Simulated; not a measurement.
# Ga64As64H: results and run times by method

The system is a supercell of composition Ga64As64H with a charge of −1 per cell. A run at the HSE06 level (129 atoms, 1×1×1 k mesh) finished in 3.5 min, on one NVIDIA H100 GPU and 4 threads of an AMD EPYC 7R13 (Zen 3), building on an earlier run. Every run below took under five minutes.

Cell: 129 atoms, edges of 16.023 Å, angles of 60°, 22.55 Å³ per atom. Single points with forces, run with an electronic-structure code. Settings: spin-polarised; total moment held. Each one ran with one NVIDIA H100 GPU and 4 threads of an AMD EPYC 7R13 (Zen 3).
- PBE (plane waves to 420 eV with PAW (an earlier set); 1×1×1 mesh; started from an earlier run): 5.9 s; no gap, largest force 0.199 eV/Å, net moment 2.00 μB
- r²SCAN (plane waves to 500 eV with PAW (an earlier set); 2×2×2 shifted mesh): 81 s; no gap, largest force 0.172 eV/Å, net moment 2.00 μB
- HSE06 (plane waves to 420 eV with PAW (an earlier set); 1×1×1 mesh; started from an earlier run; also populations, field gradients and analysis of states): 3.5 min; largest force 0.295 eV/Å

No ratio to PBE is drawn for r²SCAN or HSE06, since the runs differ in settings. At one k point in this cell, the results of HSE06 may be off.

Each time is the wall time of a single run on a host shared with other jobs, which makes it rough. Other jobs may have used the GPU too. The program was a development build of December 2026, and later builds may differ in speed. With spin, its times can include a search for a lower state. The 1×1×1 mesh is coarse, and a denser one would cost more. Results belong to these settings; their convergence is not shown here.
